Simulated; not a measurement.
# What PBE and CCSDTQ cost for GePH

GePH has 3 atoms, and is taken here with a charge of +1 and with spin multiplicity 2. A run at the CCSDTQ/cc-pVDZ level (50 basis functions) took 39 s, on one NVIDIA H100 GPU and 2 threads of an AMD EPYC 7R13 (Zen 3).

Neighbour distances: Ge–P 2.13 Å, P–H 1.47 Å. Single points, computed with an electronic-structure code.

| Method | Basis | Energy (hartree) | Correlation energy (hartree) | Wall time | Hardware | Notes |
| --- | --- | --- | --- | --- | --- | --- |
| PBE | cc-pVDZ (50 functions) | −2418.09796 | – | 7.5 s | 1 thread, Arm Neoverse V2 | unrestricted |
| r²SCAN | cc-pVDZ (50 functions) | −2418.52459 | – | 21 s | 1 thread, Arm Neoverse V2 | unrestricted |
| HF | cc-pVDZ (50 functions) | −2416.33911 | – | 3.7 s | 1 thread, Arm Neoverse V2 | unrestricted |
| B3LYP | cc-pVDZ (50 functions) | −2418.63449 | – | 7.0 s | 1 thread, Arm Neoverse V2 | unrestricted |
| HSE06 | cc-pVDZ (50 functions) | −2418.17081 | – | 7.5 s | 1 thread, Arm Neoverse V2 | unrestricted |
| PBE0 | cc-pVDZ (50 functions) | −2418.17693 | – | 6.0 s | 1 thread, Arm Neoverse V2 | unrestricted |
| B2PLYP | cc-pVDZ (50 functions) | −2418.02246 | – | 6.0 s | 1 thread, Arm Neoverse V2 | 19 frozen orbitals; unrestricted |
| MP2 | def2-mTZVP (61 functions) | −2416.62655 | −0.26514 | 8.5 s | 1 thread, Arm Neoverse V2 | 14 frozen orbitals; unrestricted; density fitting |
| RPA@PBE | cc-pVDZ (50 functions) | −2416.61622 | −0.30548 | 11 s | 1 thread, Arm Neoverse V2 | 19 frozen orbitals; unrestricted |
| SC-NEVPT2(5,5) | STO-3G (28 functions) | −2389.05406 | – | 4.5 s | 1 thread, Arm Neoverse V2 | frozen core; restricted open-shell; also forces |
| CCSD(T) | cc-pVDZ (50 functions) | −2416.53179 | −0.19269 | 17 s | 1 thread, Arm Neoverse V2 | 19 frozen orbitals; unrestricted |
| CCSD(T) | def2-TZVPP (104 functions) | −2416.61504 | −0.23772 | 10 s | 1 × NVIDIA H100 + 2 threads, AMD EPYC 7R13 (Zen 3) | 19 frozen orbitals; restricted open-shell |
| CCSDT(Q) | cc-pVDZ (50 functions) | −2416.53344 | −0.19433 | 28 s | 1 thread, Arm Neoverse V2 | 19 frozen orbitals; unrestricted |

No ratio to PBE/cc-pVDZ is drawn for the higher levels, because of different hardware or settings or searches for a lower state. CCSDT(Q)/cc-pVDZ lies 1.65 millihartree below CCSD(T)/cc-pVDZ.

Another geometry was used too. Neighbour distances: Ge–P 2.35 Å, P–H 1.43 Å. Single points, run with an electronic-structure code. Settings: cc-pVDZ (50 functions); unrestricted.

| Method | Energy (hartree) | Correlation energy (hartree) | Wall time | Hardware | Notes |
| --- | --- | --- | --- | --- | --- |
| PBE | −2418.10822 | – | 3.6 s | 1 thread, AMD EPYC 7R13 (Zen 3) |  |
| CCSDTQ | −2416.54511 | −0.19430 | 39 s | 1 × NVIDIA H100 + 2 threads, AMD EPYC 7R13 (Zen 3) | 19 frozen orbitals |

No ratio is drawn from the two times, since the runs differ in hardware.

The CCSDTQ/cc-pVDZ run was launched with `dft run in.yaml --threads 2 --pin off --events-out ev --progress --plain --max-ram 24576MiB --backend cuda --devices 0, --max-vram 18GiB`.

Times are wall-clock times, each measured once on a host shared with other jobs, which makes it rough. Other jobs may have used the GPU too. The times of the program are those of a development build of December 2026. Unless noted, its times include a search for a lower state from other starts. The results hold for the settings shown, and need not be converged.
